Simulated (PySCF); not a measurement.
What revPBE and B3LYP cost for At2

At2 has 2 atoms, and is taken here with a charge of +1 and with spin multiplicity 2. A run at the B3LYP level (52 basis functions) took 1.6 s in PySCF, on 2 threads of an Arm Neoverse V1, building on an earlier run.

Neighbour distances: At–At 2.81 Å. Single points with forces, run with PySCF 2.14.0. Settings: At def2-SVP with ECP60 (52 functions); unrestricted; density fitting; started from an earlier run. Each one ran with 2 threads of an Arm Neoverse V1.

Method     Energy (hartree)  Wall time
revPBE     −524.81356        9.6 s
HF         −522.39773        1.1 s
B3LYP      −524.83292        1.6 s
CAM-B3LYP  −524.62431        2.1 s

No ratio to revPBE is drawn for B3LYP or CAM-B3LYP, because of a start from an earlier run.

The B3LYP run was launched with:
    OMP_NUM_THREADS=2 python run.py

Times are wall-clock times, each measured once on a host shared with other jobs, which makes it rough. The results hold for the settings shown, and need not be converged.
